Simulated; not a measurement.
# AlH4SF at 11 levels of theory: results, times and hardware

AlH4SF has 7 atoms, and is taken here as neutral and with spin multiplicity 1. A run at the CCSD(T)/def2-TZVPP level (171 basis functions) took 23 s, on 2 threads of an Arm Neoverse V1. Every run below took under a minute.

Neighbour distances include: Al–S 2.30 Å, Al–F 1.97 Å, S–H 1.34 Å, Al–H 1.58 Å. Single points, computed with an electronic-structure code. Hardware for each run: 2 threads of an Arm Neoverse V1.

| Method | Basis | Energy (hartree) | Correlation energy (hartree) | HOMO–LUMO gap (eV) | Wall time | Notes |
| --- | --- | --- | --- | --- | --- | --- |
| LDA | def2-TZVPP (171 functions) | −739.88871 | – | – | 0.95 s |  |
| PBE-D4 | def2-TZVPP (171 functions) | −742.57524 | – | – | 1.6 s |  |
| B97M-V | def2-TZVPP (171 functions) | −742.78833 | – | – | 6.5 s |  |
| r²SCAN-D4 | def2-TZVPP (171 functions) | −742.88670 | – | – | 3.4 s |  |
| B3LYP-D4 | def2-TZVPP (171 functions) | −743.03495 | – | – | 2.1 s |  |
| PBE0-D4 | def2-TZVPP (171 functions) | −742.63199 | – | 8.11 | 2.2 s |  |
| ωB97M-V | def2-TZVPP (171 functions) | −742.90508 | – | – | 7.5 s |  |
| PBE-QIDH | def2-TZVPP (171 functions) | −742.44505 | – | – | 3.7 s | 11 frozen orbitals |
| MP2 | def2-QZVPP (317 functions) | −741.93951 | −0.59763 | – | 10 s | 11 frozen orbitals |
| RPA@PBE | def2-TZVPP (171 functions) | −742.19244 | −0.91684 | – | 3.1 s | 11 frozen orbitals |
| CCSD(T) | def2-TZVPP (171 functions) | −741.92139 | −0.60290 | – | 23 s | 11 frozen orbitals |

On like hardware and at like settings, PBE-QIDH/def2-TZVPP took about 2.2 times as long as PBE-D4/def2-TZVPP, RPA@PBE/def2-TZVPP about 1.9 times and CCSD(T)/def2-TZVPP about 14 times. No ratio to PBE-D4/def2-TZVPP is drawn for MP2/def2-QZVPP, since the runs differ in settings.

The CCSD(T)/def2-TZVPP run was launched with `dft run in.yaml --threads 2 --pin off --events-out ev --progress --plain --max-ram 4352MiB`.

Times are wall-clock times, each measured once on a shared host, where other jobs can slow it. The program was a development build of December 2026, and later builds may differ in speed. Unless noted, its times include a search for a lower state from other starts. The results hold for the settings shown, and need not be converged.
